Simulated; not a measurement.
What HF and B3LYP cost for CH7AlN2O

CH7AlN2O has 12 atoms, and is taken here with a charge of +1 and with spin multiplicity 2. A run at the B3LYP/6-31G* level (93 basis functions) finished in 63 s, on 1 thread of an Arm Neoverse V1.

Neighbour distances include: Al–O 1.69 Å, Al–N 1.76 to 1.77 Å, C–O 1.39 Å, N–H 1.01 Å. Single points, computed with an electronic-structure code. Settings: unrestricted. Hardware for each run: 1 thread of an Arm Neoverse V1.

Method  Basis                  Energy (hartree)  Wall time
HF      3-21G (63 functions)   −464.90104        6.3 s
B3LYP   6-31G* (93 functions)  −469.26642        63 s

No ratio is drawn from the two times, since the runs differ in settings.

The B3LYP/6-31G* run was launched with:
    dft run input.yaml --threads 1 --pin off --max-ram 2610MiB --events-out events.jsonl --progress --plain --runs-dir runs

Each time is the wall time of a single run on a host shared with other jobs, which makes it rough. The times of the program are those of a development build of December 2026. Unless noted, its times include a search for a lower state from other starts. The results hold for the settings shown, and need not be converged.
